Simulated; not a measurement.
# W24SbSe47: results and run times by method

The system is a supercell of composition W24SbSe47 with a charge of +1 per cell. A run at the HSE06 level (72 atoms, 1×1×1 shifted k mesh) finished in 42 s, on one NVIDIA H100 GPU and 4 threads of an AMD EPYC 7R13 (Zen 3), building on an earlier run. Every run below took under a minute.

Cell: 72 atoms, edges of 11.258, 11.258 and 12.826 Å, angles of 90°, 90° and 120°, 19.55 Å³ per atom. Single points with forces, computed with an electronic-structure code. Settings: no spin polarisation. Hardware for each run: one NVIDIA H100 GPU and 4 threads of an AMD EPYC 7R13 (Zen 3).

| Method | Basis | k mesh | Gap (eV) | Largest force (eV/Å) | Wall time | Notes |
| --- | --- | --- | --- | --- | --- | --- |
| PBE | PAW (an earlier set), 420 eV | 2×2×2 shifted | 0.02 | 0.255 | 17 s | started from an earlier run; also populations and analysis of states |
| r²SCAN | PAW (an earlier set), 500 eV | 2×2×2 shifted | 0.03 | 0.586 | 13 s |  |
| HSE06 | PAW (an earlier set), 420 eV | 1×1×1 shifted | – | 0.584 | 42 s | started from an earlier run; also populations and analysis of states |

No ratio to PBE is drawn for r²SCAN or HSE06, since the runs differ in settings. At one k point in this cell, the results of HSE06 may be off.

Times are wall-clock times, each measured once on a host shared with other jobs, which makes it rough. Other jobs may have used the GPU too. The times of the program are those of a development build of December 2026. Gaps lie between the cell's highest filled and lowest empty level on the k mesh. Results belong to these settings; their convergence is not shown here.
